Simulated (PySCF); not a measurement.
# The cost of calculations on C3H4BrN

C3H4BrN has 9 atoms, and is taken here with a charge of +1 and with spin multiplicity 2. A run at the B3LYP-D3(BJ)/def2-TZVP level (196 basis functions) took 2.3 min in PySCF, on 1 thread of an Intel Xeon at 2.7 GHz.

Neighbour distances: C–Br 1.93 Å, C–N 1.16 Å, C–C 1.46 to 1.52 Å, C–H 1.10 Å. Single points, computed with PySCF 2.14.0 (with in-house routines). Settings: def2-TZVP (196 functions); unrestricted; density fitting. Each one ran with 1 thread of an Intel Xeon at 2.7 GHz.
- HF: 31 s; energy −2742.48671 hartree
- B3LYP-D3(BJ): 2.3 min; energy −2745.32997 hartree

On like hardware and at like settings, B3LYP-D3(BJ) took about 4.4 times as long as HF.

Each time is the wall time of a single run on a shared host, where other jobs can slow it. Results belong to these settings; their convergence is not shown here.
